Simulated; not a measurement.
The cost of calculations on CH6GaNOSi

CH6GaNOSi (SMILES O[C]([GaH2])=N[SiH3]) has 11 atoms, and is taken here as neutral and with spin multiplicity 1. A run at the CCSD(T)/def2-TZVPP level (267 basis functions) finished in 4.5 min, on 4 threads of an Arm Neoverse V2. Every run below took under five minutes.

Neighbour distances include: Ga–C 2.02 Å, Si–N 1.71 Å, C–O 1.34 Å, C–N 1.28 Å. Single points, computed with an electronic-structure code. Hardware for each run: 4 threads of an Arm Neoverse V2.

Method     Basis                       Energy (hartree)  Correlation energy (hartree)  HOMO–LUMO gap (eV)  Dipole (D)  Wall time  Notes
PBE-D4     def2-TZVPP (267 functions)  −2385.47690       –                             3.89                0.80        2.8 s      also forces
r²SCAN-D4  def2-TZVPP (267 functions)  −2385.98466       –                             4.42                0.78        6.0 s      also forces
PBE0-D4    def2-TZVPP (267 functions)  −2385.54726       –                             5.98                –           3.9 s
ωB97M-V    def2-TZVPP (267 functions)  −2385.91935       –                             9.98                0.68        14 s       also forces
ωB97X-V    def2-TZVPP (267 functions)  −2385.83189       –                             10.30               –           9.5 s
B2PLYP     def2-TZVPP (267 functions)  −2385.49524       –                             –                   –           7.0 s      17 frozen orbitals
MP2        def2-QZVPP (510 functions)  −2384.24052       −1.25506                      –                   –           28 s       17 frozen orbitals
CCSD(T)    def2-TZVPP (267 functions)  −2383.95441       −1.02647                      –                   –           4.5 min    17 frozen orbitals

On like hardware and at like settings, r²SCAN-D4/def2-TZVPP took about 2.1 times as long as PBE-D4/def2-TZVPP, and ωB97M-V/def2-TZVPP about 5.0 times. No ratio to PBE-D4/def2-TZVPP is drawn for the other higher levels, since the runs differ in settings.

The CCSD(T)/def2-TZVPP run was launched with:
    dft run in.yaml --threads 4 --pin off --events-out ev --progress --plain --max-ram 10444MiB

Each time is the wall time of a single run on a shared host, where other jobs can slow it. The times of the program are those of a development build of December 2026. Unless noted, its times include a search for a lower state from other starts. Results belong to these settings; their convergence is not shown here.
